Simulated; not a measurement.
# Timings for Ti8O17: PBE, HSE06 and more

The system is a supercell of composition Ti8O17. A run at the HSE06 level (25 atoms, 1×1×1 shifted k mesh) finished in 7.9 s, on 8 threads of an Intel Xeon 6975P-C (Granite Rapids).

Cell: 25 atoms, edges of 7.597, 7.597 and 5.545 Å, angles of 110°, 110° and 90°, 11.20 Å³ per atom. Single points with forces, run with an electronic-structure code. Settings: no spin polarisation. Each one ran with 8 threads of an Intel Xeon 6975P-C (Granite Rapids).
- PBE (plane waves to 420 eV with PAW (an earlier set); 2×2×2 shifted mesh): 1.7 s; gap 2.81 eV, largest force 0.118 eV/Å
- r²SCAN (plane waves to 500 eV with PAW (an earlier set); 1×1×1 shifted mesh): 1.6 s; gap 3.23 eV, largest force 0.282 eV/Å
- HSE06 (plane waves to 420 eV with PAW (an earlier set); 1×1×1 shifted mesh): 7.9 s; gap 4.48 eV, largest force 0.862 eV/Å

No ratio to PBE is drawn for r²SCAN or HSE06, since the runs differ in settings.

The HSE06 run was launched with `dft run input.yaml --threads 8 --pin off --max-ram 19783MiB --backend cpu --events-out ev --progress --plain --runs-dir out`.

Times are wall-clock times, each measured once on a host shared with other jobs, which makes it rough. The program was a development build of December 2026, and later builds may differ in speed. Gaps lie between the cell's highest filled and lowest empty level on the k mesh. The 1×1×1 mesh is coarse, and a denser one would cost more. The results hold for the settings shown, and need not be converged.
